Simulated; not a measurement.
CH3CuN2S: results and run times by method

CH3CuN2S has 8 atoms, and is taken here as neutral and with spin multiplicity 1. A run at the CCSD(T)/def2-TZVP level (193 basis functions) needed 16 s, on one NVIDIA H100 GPU and 2 threads of an AMD EPYC 7R13 (Zen 3), building on an earlier run. Every run below took under a minute.

Neighbour distances: Cu–N 1.79 to 1.92 Å, C–S 1.61 Å, C–N 1.20 Å, N–H 1.03 Å. Single points, run with an electronic-structure code. Settings: def2-TZVP (193 functions); no search from other starts; started from an earlier run.

Method      Energy (hartree)  Correlation energy (hartree)  HOMO–LUMO gap (eV)  Wall time  Hardware                                            Notes
LDA         −2182.91328       –                             2.66                1.9 s      2 threads, AMD EPYC 7R13 (Zen 3)
PBE-D4      −2187.70039       –                             2.52                3.2 s      2 threads, AMD EPYC 7R13 (Zen 3)
B97M-V      −2187.81800       –                             2.86                10 s       2 threads, AMD EPYC 7R13 (Zen 3)
r²SCAN-D4   −2188.15973       –                             3.33                5.5 s      2 threads, AMD EPYC 7R13 (Zen 3)
HF          −2185.10143       –                             9.06                3.8 s      2 threads, AMD EPYC 7R13 (Zen 3)
r²SCAN0-D4  −2188.07083       –                             4.98                7.5 s      2 threads, AMD EPYC 7R13 (Zen 3)
r²SCANh-D4  −2188.12315       –                             4.01                7.0 s      2 threads, AMD EPYC 7R13 (Zen 3)
ωB97X-V     −2187.99864       –                             8.38                11 s       2 threads, AMD EPYC 7R13 (Zen 3)
RPA@PBE     −2186.70641       −1.69577                      –                   6.5 s      2 threads, AMD EPYC 7R13 (Zen 3)                    17 frozen orbitals
CCSD(T)     −2186.29818       −1.19673                      –                   16 s       1 × NVIDIA H100 + 2 threads, AMD EPYC 7R13 (Zen 3)  17 frozen orbitals

No ratio to PBE-D4 is drawn for the higher levels, because of different hardware or a start from an earlier run. A busy host probably lengthened the run of CCSD(T).

The CCSD(T) run was launched with:
    dft run in.yaml --threads 2 --pin off --events-out ev --progress --plain --max-ram 32768MiB --backend cuda --devices 0, --max-vram 18GiB

Times are wall-clock times, each measured once on a host shared with other jobs, which makes it rough. Other jobs may have used the GPU too. The program was a development build of December 2026, and later builds may differ in speed. The results hold for the settings shown, and need not be converged.
